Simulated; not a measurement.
# What PBE and HSE06 cost for ScSi47C47

The system is a supercell of composition ScSi47C47. A run at the HSE06 level (95 atoms, 1×1×1 shifted k mesh) took 3.4 min, on 8 threads of an Intel Xeon 6975P-C (Granite Rapids), building on an earlier run. Every run below took under five minutes.

Cell: 95 atoms, edges of 10.718, 10.718 and 10.129 Å, angles of 90°, 90° and 120°, 10.61 Å³ per atom. Single points with forces, run with an electronic-structure code. Settings: a 1×1×1 shifted k mesh; spin-polarised; total moment held. Each one ran with 8 threads of an Intel Xeon 6975P-C (Granite Rapids).
- PBE (plane waves to 420 eV with PAW (an earlier set); started from an earlier run): 5.4 s; gap 0.50 eV, largest force 0.026 eV/Å, net moment 1.00 μB
- r²SCAN (plane waves to 500 eV with PAW (an earlier set)): 22 s; gap 0.72 eV, largest force 0.192 eV/Å, net moment 1.00 μB
- HSE06 (plane waves to 420 eV with PAW (an earlier set); started from an earlier run; also populations, field gradients and analysis of states): 3.4 min; largest force 0.317 eV/Å

No ratio to PBE is drawn for r²SCAN or HSE06, since the runs differ in settings. At one k point in this cell, the results of HSE06 may be off.

The HSE06 run was launched with `dft run input.yaml --threads 8 --pin off --max-ram 19783MiB --backend cpu --events-out ev --progress --plain --runs-dir out`.

Times are wall-clock times, each measured once on a shared host, where other jobs can slow it. The times of the program are those of a development build of December 2026. With spin, its times can include a search for a lower state. Gaps lie between the cell's highest filled and lowest empty level on the k mesh. The results hold for the settings shown, and need not be converged.
